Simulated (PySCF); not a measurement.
# C8H9N at 2 levels of theory: results, times and hardware

C8H9N (SMILES C=C(C)c1ccncc1) has 18 atoms, and is taken here as neutral and with spin multiplicity 1. An NMR calculation at the PBE0/pcSseg-1 level (198 basis functions) needed 31 s in PySCF, on 1 thread of an Arm Neoverse V1.

Neighbour distances: C–N 1.33 Å, C–C 1.34 to 1.50 Å, C–H 1.09 to 1.10 Å. TDDFT calculation with polarisability, run with PySCF 2.14.0 (with in-house routines). Settings: def2-SVPD (252 functions); density fitting; continuum solvent, acetone. ωB97X-D (6 singlets) took 52 s on 1 thread of an Arm Neoverse V1. Result: lowest singlet excitation 5.07 eV, HOMO–LUMO gap 9.14 eV.

The geometry is the same as above. NMR calculation with field gradients, computed with PySCF 2.14.0 (with in-house routines). Settings: pcSseg-1 (198 functions); density fitting; continuum solvent, acetone. PBE0 took 31 s on 1 thread of an Arm Neoverse V1. Result: mean C shielding 57.4 ppm, mean H shielding 25.52 ppm, HOMO–LUMO gap 5.72 eV.

Each time is the wall time of a single run on a host shared with other jobs, which makes it rough. The results hold for the settings shown, and need not be converged.
